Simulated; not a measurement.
# C3H4F4O at 2 levels of theory: results, times and hardware

C3H4F4O (SMILES FCCOC(F)(F)F) has 12 atoms, and is taken here as neutral and with spin multiplicity 3, which need not be its ground state. A run at the PBE0-D4/cc-pVTZ-DK level (296 basis functions) needed 2.3 min, on 4 threads of an Arm Neoverse V2. Every run below took under five minutes.

Neighbour distances: C–F 1.32 to 1.38 Å, C–O 1.34 to 1.43 Å, C–C 1.50 Å, C–H 1.09 Å. Single point with forces, run with an electronic-structure code. Settings: cc-pVTZ-DK (296 functions); restricted open-shell. PBE0-D4 took 2.3 min on 4 threads of an Arm Neoverse V2. Result: energy −591.07110 hartree, dipole 2.84 D.

Another geometry was used too. Neighbour distances: C–F 1.04 to 1.59 Å, C–O 1.08 to 1.75 Å, C–C 1.05 Å, C–H 0.98 to 1.09 Å. No bond of normal length joins C3H2F4O, H and H, which come within 1.35 Å. The geometry need not be a minimum. Single point with forces, run with an electronic-structure code. Settings: STO-3G (44 functions); unrestricted. r²SCAN took 16 s on 4 threads of an Arm Neoverse V2. Result: energy −581.88296 hartree, dipole 1.62 D.

The PBE0-D4/cc-pVTZ-DK run was launched with `dft run in.yaml --threads 4 --pin off --events-out ev --progress --plain --max-ram 11315MiB`.

Times are wall-clock times, each measured once on a host shared with other jobs, which makes it rough. The program was a development build of December 2026, and later builds may differ in speed. Unless noted, its times include a search for a lower state from other starts. Results belong to these settings; their convergence is not shown here.
